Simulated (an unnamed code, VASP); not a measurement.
# The cost of calculations on CdSe

The system is a crystal of composition CdSe. A run at the G₀W₀@PBE level (4 atoms, 6×6×2 k mesh) took 21 min in the unnamed code, on 2 threads of an Intel Xeon at 2.5 GHz (Skylake/Cascade Lake).

Cell: 4 atoms, space group P6_3/mmc, edges of 4.602, 4.602 and 6.002 Å, angles of 90°, 90° and 120°, 27.52 Å³ per atom. Single points, computed with the unnamed code. Settings: no spin polarisation.

| Method | Basis | k mesh | Gap (eV) | Pressure (GPa) | Wall time | Hardware | Notes |
| --- | --- | --- | --- | --- | --- | --- | --- |
| PBE | PAW, 420 eV | 6×6×4 | 0.24 | 1.4 | 2.7 s | 4 threads, Arm Neoverse N1 | also forces and stress |
| r²SCAN | PAW, 500 eV | 6×6×4 | 0.72 | 0.0 | 8.0 s | 2 threads, Arm Neoverse V1 | also forces, stress and bands on a path |
| HSE06 | PAW, 420 eV | 6×6×2 | 1.16 | 0.2 | 1.9 min | 4 threads, Arm Neoverse N1 | also forces, stress and bands on a path |
| G₀W₀@PBE | PAW, 420 eV | 6×6×2 | 0.86 | – | 21 min | 2 threads, Intel Xeon at 2.5 GHz (Skylake/Cascade Lake) | 414 empty bands; screening to 140 eV; contour deformation |

No ratio to PBE is drawn for r²SCAN, HSE06 or G₀W₀@PBE, since the runs differ in hardware or settings. The 0.86 eV of G₀W₀@PBE is a quasiparticle gap; its starting point has 0.24 eV.

The cell is the same as above. Single points with forces and stress, computed with VASP 6.6.1. Settings: plane waves to 520 eV with PAW (Cd, Se); no spin polarisation.

| Method | k mesh | Gap (eV) | Pressure (GPa) | Notes |
| --- | --- | --- | --- | --- |
| PBE | 6×6×4 | 0.23 | 1.8 |  |
| r²SCAN | 6×6×4 | 0.70 | 0.3 |  |
| HSE06 | 6×6×2 | 1.17 | 0.4 | also fields on a grid |

The gap is 0.47 eV wider with r²SCAN than with PBE.

Starting cell: 4 atoms, space group P6_3/mmc, edges of 4.300, 4.300 and 7.011 Å, angles of 90°, 90° and 120°, 28.07 Å³ per atom. Relaxations of cell and atoms, run with the unnamed code. Settings: a 9×9×4 k mesh; no spin polarisation.

| Method | Basis | Relaxed volume (Å³/atom) | Gap (eV) | Wall time | Hardware | Notes |
| --- | --- | --- | --- | --- | --- | --- |
| PBE | PAW (an earlier set), 420 eV | 28.34 | 0.25 | 14 s | 4 threads, Intel Xeon 6975P-C (Granite Rapids) |  |
| r²SCAN | PAW, 500 eV | 27.51 | 0.73 | 1.9 min | 4 threads, Arm Neoverse N1 | also fields on a grid |

No cost ratio is given, since the runs differ in hardware and settings.

Starting cell: 4 atoms, space group P6_3/mmc, edges of 4.019, 4.019 and 6.659 Å, angles of 90°, 90° and 120°, 23.29 Å³ per atom. Relaxation of cell and atoms, computed with the unnamed code. Settings: plane waves to 420 eV with PAW; a 6×6×2 k mesh; no spin polarisation. HSE06 took 2.5 min on 2 threads of an Intel Xeon Platinum 8259CL (Cascade Lake). Result: relaxed volume 23.30 Å³/atom, gap 0.80 eV.

The G₀W₀@PBE run was launched with `dft run input.yaml --threads 2 --pin off --max-ram 3686MiB --backend cpu --events-out ev --progress --plain --runs-dir out`.

Each time is the wall time of a single run on a shared host, where other jobs can slow it. The times of the unnamed code are those of a development build of December 2026. Gaps are read on the k mesh, which can miss the band edges. The results hold for the settings shown, and need not be converged.
